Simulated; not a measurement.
# How long does CCSD(T) take for CH2Cl2Si?

CH2Cl2Si has 6 atoms, and is taken here as neutral and with spin multiplicity 1. A run at the CCSD(T)/def2-TZVPP level (185 basis functions) needed 39 s, on 2 threads of an Intel Xeon Platinum 8259CL (Cascade Lake). Every run below took under a minute.

Neighbour distances: Si–Cl 2.06 to 2.19 Å, C–Cl 1.79 Å, C–H 1.09 Å. Single points, computed with an electronic-structure code. Settings: def2-TZVPP (185 functions). Hardware for each run: 2 threads of an Intel Xeon Platinum 8259CL (Cascade Lake).
- PBE-D4: 2.4 s; energy −1248.60405 hartree
- r²SCAN-D4: 4.5 s; energy −1249.05356 hartree
- B3LYP-D4: 3.1 s; energy −1249.22384 hartree
- PBE0-D4: 3.3 s; energy −1248.69272 hartree, HOMO–LUMO gap 2.37 eV
- ωB97M-V: 9.0 s; energy −1249.07606 hartree
- CCSD(T) (16 frozen orbitals): 39 s; energy −1247.64223 hartree, correlation energy −0.74367 hartree

With matching settings and hardware, r²SCAN-D4 took about 1.9 times as long as PBE-D4, ωB97M-V about 3.8 times and CCSD(T) about 16 times.

The CCSD(T) run was launched with `dft run in.yaml --threads 2 --pin off --events-out ev --progress --plain --max-ram 4352MiB`.

Times are wall-clock times, each measured once on a host shared with other jobs, which makes it rough. The times of the program are those of a development build of December 2026. Unless noted, its times include a search for a lower state from other starts. Results belong to these settings; their convergence is not shown here.
